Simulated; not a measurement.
# How long does r²SCAN take for Hf3Si2?

The system is a crystal of composition Hf3Si2. A run at the r²SCAN level (10 atoms, 6×6×8 k mesh) finished in 2.1 min, on 1 thread of an Arm Neoverse V1. Every run below took under five minutes.

Starting cell: 10 atoms, space group P6_3/m, edges of 7.578, 7.578 and 3.783 Å, angles of 90°, 90° and 120°, 18.81 Å³ per atom. Relaxation of cell and atoms, computed with an electronic-structure code. Settings: plane waves to 420 eV with PAW; a 3×3×4 k mesh; no spin polarisation. PBE took 2.2 min on 1 thread of an Arm Neoverse V1. Result: relaxed volume 19.18 Å³/atom, no gap.

Another cell: 10 atoms, space group P6_3/m, edges of 7.007, 7.007 and 4.519 Å, angles of 90°, 90° and 120°, 19.22 Å³ per atom. Single point with forces and stress, computed with an electronic-structure code. Settings: plane waves to 500 eV with PAW; a 6×6×8 k mesh; no spin polarisation. r²SCAN took 2.1 min on 1 thread of an Arm Neoverse V1. Result: no gap, pressure −1.4 GPa, largest force 0.108 eV/Å.

The r²SCAN run was launched with `dft run input.yaml --threads 1 --pin off --max-ram 2560MiB --backend cpu --events-out ev --progress --plain --runs-dir out`.

Times are wall-clock times, each measured once on a host shared with other jobs, which makes it rough. The times of the program are those of a development build of December 2026. The results hold for the settings shown, and need not be converged.
